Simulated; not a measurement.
# How long does MP2 take for Ga6?

Ga6 has 6 atoms, and is taken here as neutral and with spin multiplicity 1. A run at the MP2/def2-TZVP level (288 basis functions) took 26 s, on 4 threads of an Arm Neoverse V2, building on an earlier run. Every run below took under a minute.

Neighbour distances: Ga–Ga 2.45 to 2.82 Å. Single points, run with an electronic-structure code. Settings: def2-TZVP (288 functions); no search from other starts; started from an earlier run. Each one ran with 4 threads of an Arm Neoverse V2.
- PBE-D4 (also forces): 7.5 s; energy −11547.48824 hartree, HOMO–LUMO gap 0.96 eV, dipole 0.14 D
- r²SCAN-D4: 16 s; energy −11549.12592 hartree, HOMO–LUMO gap 1.12 eV
- BHLYP-D4: 19 s; energy −11549.02765 hartree, HOMO–LUMO gap 3.22 eV
- PBE0-D4: 27 s; energy −11547.68184 hartree, HOMO–LUMO gap 2.11 eV
- MP2 (54 frozen orbitals): 26 s; energy −11540.82832 hartree, correlation energy −1.37148 hartree

No ratio to PBE-D4 is drawn for the higher levels, since the runs differ in settings.

The MP2 run was launched with `dft run in.yaml --threads 4 --pin off --events-out ev --progress --plain --max-ram 4787MiB`.

Times are wall-clock times, each measured once on a host shared with other jobs, which makes it rough. The times of the program are those of a development build of December 2026. The results hold for the settings shown, and need not be converged.
